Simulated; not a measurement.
# The cost of calculations on CH5GaSi

CH5GaSi has 8 atoms, and is taken here as neutral and with spin multiplicity 1. A geometry optimisation at the BHLYP/def2-SVP level (89 basis functions) took 32 s, on 2 threads of an Intel Xeon 6975P-C (Granite Rapids). Every run below took under a minute.

Neighbour distances at the start include: Ga–Si 2.43 Å, Si–C 1.84 Å, Ga–H 1.62 Å, Si–H 1.49 Å. Geometry optimisations, computed with an electronic-structure code. Settings: def2-SVP (89 functions).
- PBE-D4: 36 s on 2 threads of an Arm Neoverse V1; energy −2254.57195 hartree, dipole 1.16 D
- BHLYP: 32 s on 2 threads of an Intel Xeon 6975P-C (Granite Rapids); energy −2255.02107 hartree, dipole 1.06 D
- r²SCANh: 49 s on 2 threads of an Intel Xeon Platinum 8375C (Ice Lake); energy −2254.99391 hartree, dipole 1.10 D

No ratio to PBE-D4 is drawn for BHLYP or r²SCANh, since the runs differ in hardware and settings.

The BHLYP run was launched with `dft run input.yaml --threads 2 --pin off --max-ram 3072MiB --backend cpu --events-out ev --progress --plain --runs-dir out`.

Each time is the wall time of a single run on a shared host, where other jobs can slow it. The program was a development build of December 2026, and later builds may differ in speed. Unless noted, its times include a search for a lower state from other starts. The results hold for the settings shown, and need not be converged.
